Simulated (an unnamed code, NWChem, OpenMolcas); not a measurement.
# CH4BFO2: results and run times by method

CH4BFO2 (SMILES COB(O)F) has 9 atoms, and is taken here as neutral and with spin multiplicity 1. A run at the CCSD(T)/def2-SVP level (90 basis functions) took 31 s in the unnamed code, on 1 thread of an Arm Neoverse V1.

Neighbour distances include: C–O 1.41 Å, B–F 1.34 Å, B–O 1.34 to 1.36 Å, O–H 0.96 Å. Single points, run with the unnamed code. Settings: def2-SVP (90 functions). Each run used 1 thread of an Arm Neoverse V1.

| Method | Energy (hartree) | Correlation energy (hartree) | HOMO–LUMO gap (eV) | Wall time | Notes |
| --- | --- | --- | --- | --- | --- |
| PBE | −315.22307 | – | 7.56 | 6.0 s |  |
| SVWN5 | −313.22532 | – | 7.55 | 3.9 s |  |
| r²SCAN | −315.41478 | – | 8.78 | 11 s |  |
| HF | −313.97373 | – | 17.49 | 2.5 s |  |
| HSE06 | −315.22448 | – | 9.42 | 7.5 s |  |
| PBE0 | −315.23879 | – | 10.21 | 7.2 s |  |
| ωB97M-V | −315.47170 | – | 14.25 | 65 s |  |
| B2PLYP | −315.29881 | – | – | 11 s | 5 frozen orbitals |
| MP2 | −314.74551 | −0.77177 | – | 3.3 s | 5 frozen orbitals |
| RPA@PBE | −315.10659 | −1.17670 | – | 11 s | 5 frozen orbitals |
| CCSD(T) | −314.79273 | −0.81900 | – | 31 s | 5 frozen orbitals |

At the same numerical settings on the same kind of machine, B2PLYP took about 1.8 times as long as PBE, MP2 about 0.55 times and RPA@PBE about 1.9 times. A ratio under one can come from fewer iterations or a quieter host. No ratio to PBE is drawn for CCSD(T), since the runs differ in settings. MP2 gives 94 % of the correlation energy of CCSD(T).

The geometry is the same as above. Single points, run with OpenMolcas 26.06. Settings: def2-SVP (90 functions). Each run used 1 thread of an Arm Neoverse V1.

| Method | Energy (hartree) | Correlation energy (hartree) | HOMO–LUMO gap (eV) | Dipole (D) | Notes |
| --- | --- | --- | --- | --- | --- |
| PBE | −315.22307 | – | 7.56 | 1.76 | also forces |
| r²SCAN | −315.41478 | – | 8.78 | 1.83 | also forces |
| HF | −313.97373 | – | 17.49 | 2.04 | also forces |
| PBE0 | −315.23879 | – | 10.21 | 1.86 | also forces |
| B2PLYP | −315.29881 | – | – | – | 5 frozen orbitals |
| MP2 | −314.74551 | −0.77177 | – | – | 5 frozen orbitals |
| CCSD(T) | −314.79273 | −0.81900 | – | – | 5 frozen orbitals |

MP2 gives 94 % of the correlation energy of CCSD(T).

The geometry is the same as above. Single points, computed with NWChem 7.3.0. Settings: def2-SVP (90 functions). Hardware for each run: 1 thread of an AMD EPYC 9R45 (Zen 5).

| Method | Energy (hartree) | Correlation energy (hartree) | HOMO–LUMO gap (eV) | Dipole (D) | Notes |
| --- | --- | --- | --- | --- | --- |
| PBE | −315.22307 | – | – | – | also forces |
| HF | −313.97373 | – | 17.49 | 2.04 | also forces |
| PBE0 | −315.23879 | – | – | – | also forces |
| MP2 | −314.74551 | −0.77177 | – | – | 5 frozen orbitals; also forces |
| CCSD(T) | −314.79273 | −0.81900 | – | – | 5 frozen orbitals |

On like hardware and at like settings, PBE0 took about as long as PBE. No ratio to PBE is drawn for MP2 or CCSD(T), since the runs differ in settings. MP2 gives 94 % of the correlation energy of CCSD(T).

Neighbour distances at the start include: C–O 1.42 Å, B–F 1.34 Å, B–O 1.34 Å, O–H 0.96 Å. Geometry optimisation, computed with the unnamed code. Settings: def2-TZVP (179 functions). PBE0-D4 took 17 s on one NVIDIA H100 GPU and 2 threads of an AMD EPYC 7R13 (Zen 3). Result: energy −315.61493 hartree, dipole 2.29 D.

The CCSD(T)/def2-SVP (unnamed code) run was launched with `dft run run.yaml --threads 1 --pin off --max-ram 3480MiB --events-out events.jsonl --progress --plain --runs-dir runs`.

Times are wall-clock times, each measured once on a host shared with other jobs, which makes it rough. Other jobs may have used the GPU too. The unnamed code was a development build of December 2026, and later builds may differ in speed. Unless noted, its times include a search for a lower state from other starts. The results hold for the settings shown, and need not be converged.
